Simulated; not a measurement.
# What HF and r²SCAN cost for GaSi2HClF

GaSi2HClF (SMILES F[Si-](#[SiH])[Ga+][Cl]) has 6 atoms, and is taken here as neutral and with spin multiplicity 1. A run at the r²SCAN-D4/def2-SVP level (105 basis functions) needed 1.4 s, on 2 threads of an Intel Xeon 6975P-C (Granite Rapids). Every run below took under ten seconds.

Neighbour distances include: Ga–Cl 2.16 Å, Ga–Si 2.51 Å, Si–Si 2.36 Å, Si–F 1.83 Å. Single points, run with an electronic-structure code. Each one ran with 2 threads of an Intel Xeon 6975P-C (Granite Rapids).
- r²SCAN-D4 (def2-SVP, 105 functions; no search from other starts): 1.4 s; energy −3063.69327 hartree, HOMO–LUMO gap 0.85 eV
- HF (STO-3G, 51 functions): 0.60 s; energy −3025.18888 hartree

No ratio is drawn from the two times, since the runs differ in settings.

The r²SCAN-D4/def2-SVP run was launched with `dft run input.yaml --threads 2 --pin off --max-ram 4350MiB --events-out events.jsonl --progress --plain --runs-dir runs`.

Each time is the wall time of a single run on a host shared with other jobs, which makes it rough. The program was a development build of December 2026, and later builds may differ in speed. Unless noted, its times include a search for a lower state from other starts. The results hold for the settings shown, and need not be converged.
